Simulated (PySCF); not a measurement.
# How long does PBE0 take for C4H8F3NSi2?

C4H8F3NSi2 (SMILES FC(F)=C(F)[SiH]1CC[SiH2]N1) has 18 atoms, and is taken here as neutral and with spin multiplicity 1. An NMR calculation at the PBE0/pcSseg-1 level (224 basis functions) took 84 s in PySCF, on 1 thread of an Arm Neoverse N1. Every run below took under five minutes.

Neighbour distances include: Si–N 1.74 to 1.75 Å, Si–C 1.88 to 1.89 Å, C–F 1.31 to 1.35 Å, C–C 1.34 to 1.54 Å. NMR calculations, run with PySCF 2.14.0 (with in-house routines). Settings: pcSseg-1 (224 functions); density fitting. Hardware for each run: 1 thread of an Arm Neoverse N1.

| Method | Mean C shielding (ppm) | Mean H shielding (ppm) | HOMO–LUMO gap (eV) | Wall time | Notes |
| --- | --- | --- | --- | --- | --- |
| PBE0 | 105.3 | 28.79 | 7.03 | 84 s | continuum solvent, benzene |
| WP04 | 90.2 | 29.46 | 6.04 | 86 s |  |

No ratio is drawn from the two times, since the runs differ in settings.

Times are wall-clock times, each measured once on a shared host, where other jobs can slow it. The results hold for the settings shown, and need not be converged.
